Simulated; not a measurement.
# LiAu4Se4O12Cl4: results and run times by method

The system is a periodic cell of composition LiAu4Se4O12Cl4. A run at the r²SCAN level (25 atoms, 7×4×3 k mesh) finished in 18 min, on 2 threads of an Intel Xeon at 2.5 GHz (Skylake/Cascade Lake).

Cell: 25 atoms, space group P1, edges of 4.741, 10.116 and 10.921 Å, angles of 97.7°, 92.8° and 91.9°, 20.72 Å³ per atom. Single points with forces, stress, populations and field gradients, computed with an electronic-structure code. Settings: no spin polarisation. Each run used 2 threads of an Intel Xeon at 2.5 GHz (Skylake/Cascade Lake).
- PBE (plane waves to 420 eV with PAW; 7×3×3 mesh): 9.4 min; no gap, pressure −0.7 GPa, largest force 0.291 eV/Å
- r²SCAN (plane waves to 500 eV with PAW; 7×4×3 mesh): 18 min; no gap, pressure −3.8 GPa, largest force 1.151 eV/Å

No ratio is drawn from the two times, since the runs differ in settings.

The r²SCAN run was launched with `dft run input.yaml --threads 2 --pin off --max-ram 5120MiB --backend cpu --events-out ev --progress --plain --runs-dir out`.

Each time is the wall time of a single run on a host shared with other jobs, which makes it rough. The program was a development build of December 2026, and later builds may differ in speed. The results hold for the settings shown, and need not be converged.
